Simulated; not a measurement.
The cost of calculations on C6H8OS

C6H8OS (SMILES CC1C=CC(=O)C1S) has 16 atoms, and is taken here as neutral and with spin multiplicity 1. A run at the CCSD(T)/def2-SVP level (156 basis functions) took 47 s, on 4 threads of an Arm Neoverse V1. Every run below took under a minute.

Neighbour distances include: C–S 1.81 Å, C–O 1.20 Å, C–C 1.34 to 1.54 Å, S–H 1.35 Å. Single points, computed with an electronic-structure code. Each one ran with 4 threads of an Arm Neoverse V1.

Method   Basis                       Energy (hartree)  Correlation energy (hartree)  HOMO–LUMO gap (eV)  Dipole (D)  Wall time  Notes
PBE0     def2-SVPD (234 functions)   −706.03069        –                             5.21                4.37        7.5 s      also forces
MP2      def2-TZVPP (371 functions)  −705.74831        −1.37757                      –                   –           17 s       12 frozen orbitals
CCSD(T)  def2-SVP (156 functions)    −705.11169        −1.22469                      –                   –           47 s       12 frozen orbitals

No ratio to PBE0/def2-SVPD is drawn for MP2/def2-TZVPP or CCSD(T)/def2-SVP, since the runs differ in settings.

Another geometry was used too. Neighbour distances include: C–S 1.84 Å, C–O 1.20 Å, C–C 1.33 to 1.53 Å, S–H 1.33 Å. Single point, computed with an electronic-structure code. Settings: def2-SVP (156 functions); no search from other starts. r²SCAN-D4 took 2.3 s on 4 threads of an Arm Neoverse V1. Result: energy −706.29481 hartree.

The CCSD(T)/def2-SVP run was launched with:
    dft run input.yaml --threads 4 --pin off --max-ram 7830MiB --events-out events.jsonl --progress --plain --runs-dir runs

Each time is the wall time of a single run on a host shared with other jobs, which makes it rough. The program was a development build of December 2026, and later builds may differ in speed. Unless noted, its times include a search for a lower state from other starts. The results hold for the settings shown, and need not be converged.
